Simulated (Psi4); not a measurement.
# CuH2OF: results and run times by method

CuH2OF (SMILES [OH2+][Cu-][F]) has 5 atoms, and is taken here as neutral and with spin multiplicity 1. A run at the B2PLYP/def2-SVPD level (96 basis functions) took 9.3 s in Psi4, on 1 thread of an Intel Xeon 6975P-C (Granite Rapids). Every run below took under a minute.

Neighbour distances: Cu–F 1.75 Å, Cu–O 1.93 Å, O–H 0.96 Å. Single points, run with Psi4 1.11.
- SVWN5 (pcseg-2, 144 functions; also forces): 37 s on 1 thread of an Intel Xeon 6975P-C (Granite Rapids); energy −1813.04758 hartree, HOMO–LUMO gap 2.87 eV, dipole 7.78 D
- HF (3-21G, 49 functions): 1.6 s on 1 thread of an Intel Xeon 6975P-C (Granite Rapids); energy −1805.26501 hartree, HOMO–LUMO gap 6.71 eV, dipole 8.69 D
- B3LYP (6-31G*, 73 functions; Cartesian functions; also forces): 9.0 s on 1 thread of an Intel Xeon 6975P-C (Granite Rapids); energy −1816.54681 hartree, HOMO–LUMO gap 4.23 eV, dipole 7.30 D
- HSE06 (def2-SVPD, 96 functions): 20 s on 1 thread of an Intel Xeon 6975P-C (Granite Rapids); energy −1816.08011 hartree, HOMO–LUMO gap 4.33 eV, dipole 8.18 D
- PBE0 (def2-TZVP, 119 functions; also forces): 27 s on 1 thread of an Intel Xeon Platinum 8488C (Sapphire Rapids); energy −1816.48727 hartree, HOMO–LUMO gap 5.29 eV, dipole 8.24 D
- B2PLYP (def2-SVPD, 96 functions; 7 frozen orbitals; density fitting for correlation): 9.3 s on 1 thread of an Intel Xeon 6975P-C (Granite Rapids); energy −1816.04445 hartree

No ratio to SVWN5/pcseg-2 is drawn for the higher levels, since the runs differ in hardware or settings.

The B2PLYP/def2-SVPD run was launched with `python run_ase.py`.

Each time is the wall time of a single run on a shared host, where other jobs can slow it. The results hold for the settings shown, and need not be converged.
